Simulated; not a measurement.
# The cost of calculations on PtB

PtB has 2 atoms, and is taken here as neutral and with spin multiplicity 2. A run at the CCSDT(Q)/def2-TZVPP level (87 basis functions) took 73 s, on one NVIDIA H100 GPU and 2 threads of an AMD EPYC 7R13 (Zen 3).

Neighbour distances: Pt–B 1.76 Å. Single points, run with an electronic-structure code. Settings: def2-TZVPP (87 functions); unrestricted; core potential.

| Method | Energy (hartree) | Correlation energy (hartree) | Dipole (D) | Wall time | Hardware | Notes |
| --- | --- | --- | --- | --- | --- | --- |
| PBE | −144.13807 | – | – | 5.0 s | 1 thread, AMD EPYC 7R13 (Zen 3) |  |
| revPBE | −144.21865 | – | – | 4.3 s | 1 thread, AMD EPYC 7R13 (Zen 3) |  |
| r²SCAN | −144.16208 | – | 1.08 | 10 s | 1 thread, AMD EPYC 7R13 (Zen 3) | also forces |
| HF | −143.02394 | – | – | 2.4 s | 1 thread, AMD EPYC 7R13 (Zen 3) |  |
| B3LYP | −144.17127 | – | – | 1.8 s | 1 thread, AMD EPYC 7R13 (Zen 3) |  |
| PBE0 | −144.07600 | – | 1.18 | 1.9 s | 1 thread, AMD EPYC 7R13 (Zen 3) | also forces |
| ωB97M-V | −144.01180 | – | 1.47 | 7.5 s | 1 thread, AMD EPYC 7R13 (Zen 3) | also forces |
| B2PLYP | −143.89672 | – | – | 5.5 s | 1 thread, AMD EPYC 7R13 (Zen 3) | 5 frozen orbitals |
| RPA@PBE | −143.64894 | −0.65791 | – | 6.0 s | 1 thread, AMD EPYC 7R13 (Zen 3) | 5 frozen orbitals |
| CCSDT(Q) | −143.49494 | −0.47099 | – | 73 s | 1 × NVIDIA H100 + 2 threads, AMD EPYC 7R13 (Zen 3) | 5 frozen orbitals |

No ratio to PBE is drawn for the higher levels, because of different hardware or settings or searches for a lower state.

The CCSDT(Q) run was launched with `dft run in.yaml --threads 2 --pin off --events-out ev --progress --plain --max-ram 24576MiB --backend cuda --devices 0, --max-vram 18GiB`.

Times are wall-clock times, each measured once on a shared host, where other jobs can slow it. Other jobs may have used the GPU too. The times of the program are those of a development build of December 2026. Unless noted, its times include a search for a lower state from other starts. Results belong to these settings; their convergence is not shown here.
